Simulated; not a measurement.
# AlGe2H5: results and run times by method

AlGe2H5 (SMILES [GeH][AlH][GeH3]) has 8 atoms, and is taken here as neutral and with spin multiplicity 3, which need not be its ground state. A run at the r²SCAN-D4/def2-SVP level (107 basis functions) needed 2.1 s, on 2 threads of an Intel Xeon 6975P-C (Granite Rapids).

Neighbour distances: Al–Ge 2.40 to 2.47 Å, Ge–H 1.52 to 1.69 Å, Al–H 1.58 Å. Single points, computed with an electronic-structure code. Settings: unrestricted. Each one ran with 2 threads of an Intel Xeon 6975P-C (Granite Rapids).

| Method | Basis | Energy (hartree) | Wall time | Notes |
| --- | --- | --- | --- | --- |
| r²SCAN-D4 | def2-SVP (107 functions) | −4398.71160 | 2.1 s | no search from other starts |
| HF | STO-3G (50 functions) | −4345.32297 | 0.74 s |  |

No ratio is drawn from the two times, since the runs differ in settings.

The r²SCAN-D4/def2-SVP run was launched with `dft run input.yaml --threads 2 --pin off --max-ram 4350MiB --events-out events.jsonl --progress --plain --runs-dir runs`.

Times are wall-clock times, each measured once on a shared host, where other jobs can slow it. The program was a development build of December 2026, and later builds may differ in speed. Unless noted, its times include a search for a lower state from other starts. The results hold for the settings shown, and need not be converged.
